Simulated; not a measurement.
# How long does CCSD(T) take for Li5Sn?

Li5Sn has 6 atoms, and is taken here as neutral and with spin multiplicity 2. A run at the CCSD(T)/def2-TZVPPD level (166 basis functions) took 5.8 min, on 4 threads of an Arm Neoverse V1, building on an earlier run. Every run below took under ten minutes.

Neighbour distances: Li–Sn 2.61 to 2.68 Å, Li–Li 3.05 to 3.06 Å. Single points, computed with an electronic-structure code. Settings: no search from other starts; core potential. Each one ran with 4 threads of an Arm Neoverse V1.
- PBE-D4 (def2-TZVPD, 141 functions; unrestricted; started from an earlier run): 2.8 s; energy −251.84593 hartree
- r²SCAN-D4 (def2-TZVPD, 141 functions; unrestricted; started from an earlier run): 5.5 s; energy −252.01544 hartree
- PBE0-D4 (def2-TZVPD, 141 functions; unrestricted; started from an earlier run): 3.9 s; energy −251.87214 hartree
- MP2 (def2-TZVPD, 141 functions; 4 frozen orbitals; restricted open-shell; also forces): 12 s; energy −251.18576 hartree, correlation energy −0.55170 hartree
- CCSD(T) (def2-TZVPPD, 166 functions; 4 frozen orbitals; unrestricted; started from an earlier run): 5.8 min; energy −251.22842 hartree, correlation energy −0.59131 hartree

No ratio to PBE-D4/def2-TZVPD is drawn for the higher levels, because of different settings or a start from an earlier run.

The CCSD(T)/def2-TZVPPD run was launched with `dft run in.yaml --threads 4 --pin off --events-out ev --progress --plain --max-ram 3916MiB`.

Each time is the wall time of a single run on a shared host, where other jobs can slow it. The program was a development build of December 2026, and later builds may differ in speed. The results hold for the settings shown, and need not be converged.
